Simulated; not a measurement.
# What PBE and CCSDT(Q) cost for CClGe

CClGe has 3 atoms, and is taken here with a charge of +1 and with spin multiplicity 3, which need not be its ground state. A run at the CCSDT(Q)/cc-pVDZ level (59 basis functions) needed 65 s, on 1 thread of an Arm Neoverse V2.

Neighbour distances: Ge–Cl 2.13 Å, Ge–C 1.80 Å. Single points, computed with an electronic-structure code. Each run used 1 thread of an Arm Neoverse V2.

| Method | Basis | Energy (hartree) | Correlation energy (hartree) | Wall time | Notes |
| --- | --- | --- | --- | --- | --- |
| BLYP | cc-pVDZ (59 functions) | −2574.84739 | – | 1.8 s | unrestricted |
| PBE | cc-pVDZ (59 functions) | −2574.24320 | – | 1.8 s | unrestricted |
| r²SCAN | cc-pVDZ (59 functions) | −2574.72099 | – | 6.0 s | unrestricted; also forces |
| HF | cc-pVDZ (59 functions) | −2572.24604 | – | 5.5 s | unrestricted |
| B3LYP | cc-pVDZ (59 functions) | −2574.84206 | – | 2.6 s | unrestricted |
| HSE06 | cc-pVDZ (59 functions) | −2574.31327 | – | 2.8 s | unrestricted |
| PBE0 | cc-pVDZ (59 functions) | −2574.32121 | – | 3.0 s | unrestricted; also forces |
| B2PLYP | cc-pVDZ (59 functions) | −2574.18419 | – | 5.0 s | 20 frozen orbitals; unrestricted |
| MP2 | 6-31G* (69 functions) | −2572.24645 | −0.28899 | 6.0 s | 20 frozen orbitals; restricted open-shell |
| RPA@PBE | cc-pVDZ (59 functions) | −2572.71774 | −0.51787 | 2.6 s | 20 frozen orbitals; unrestricted |
| SC-NEVPT2(4,8) | cc-pVDZ (59 functions) | −2572.53534 | – | 11 s | frozen core; restricted open-shell |
| CCSD(T) | cc-pVDZ (59 functions) | −2572.60290 | −0.36031 | 22 s | 15 frozen orbitals; restricted open-shell; also forces |
| CCSDT(Q) | cc-pVDZ (59 functions) | −2572.58839 | −0.34233 | 65 s | 20 frozen orbitals; unrestricted |

No ratio to PBE/cc-pVDZ is drawn for the higher levels, because of different settings or searches for a lower state.

The CCSDT(Q)/cc-pVDZ run was launched with `dft run in.yaml --threads 1 --pin off --events-out ev --progress --plain --max-ram 2393MiB`.

Each time is the wall time of a single run on a host shared with other jobs, which makes it rough. The program was a development build of December 2026, and later builds may differ in speed. Unless noted, its times include a search for a lower state from other starts. The results hold for the settings shown, and need not be converged.
